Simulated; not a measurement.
C5H3FN2 at 2 levels of theory: results, times and hardware

C5H3FN2 (SMILES C#Cn1cnc(F)c1) has 11 atoms, and is taken here as neutral and with spin multiplicity 1. A run at the r²SCAN-D4/def2-SVP level (127 basis functions) finished in 4.2 s, on 2 threads of an Intel Xeon at 2.5 GHz (Skylake/Cascade Lake). Every run below took under ten seconds.

Neighbour distances: C–F 1.33 Å, C–N 1.30 to 1.38 Å, C–C 1.20 to 1.37 Å, C–H 1.05 to 1.07 Å. Single points, run with an electronic-structure code. Each one ran with 2 threads of an Intel Xeon at 2.5 GHz (Skylake/Cascade Lake).

Method     Basis                     Energy (hartree)  HOMO–LUMO gap (eV)  Wall time  Notes
r²SCAN-D4  def2-SVP (127 functions)  −401.06850        4.66                4.2 s      no search from other starts
HF         STO-3G (43 functions)     −394.15435        –                   0.76 s

No cost ratio is given, since the runs differ in settings.

The r²SCAN-D4/def2-SVP run was launched with:
    dft run input.yaml --threads 2 --pin off --max-ram 5220MiB --events-out events.jsonl --progress --plain --runs-dir runs

Each time is the wall time of a single run on a host shared with other jobs, which makes it rough. The program was a development build of December 2026, and later builds may differ in speed. Unless noted, its times include a search for a lower state from other starts. The results hold for the settings shown, and need not be converged.
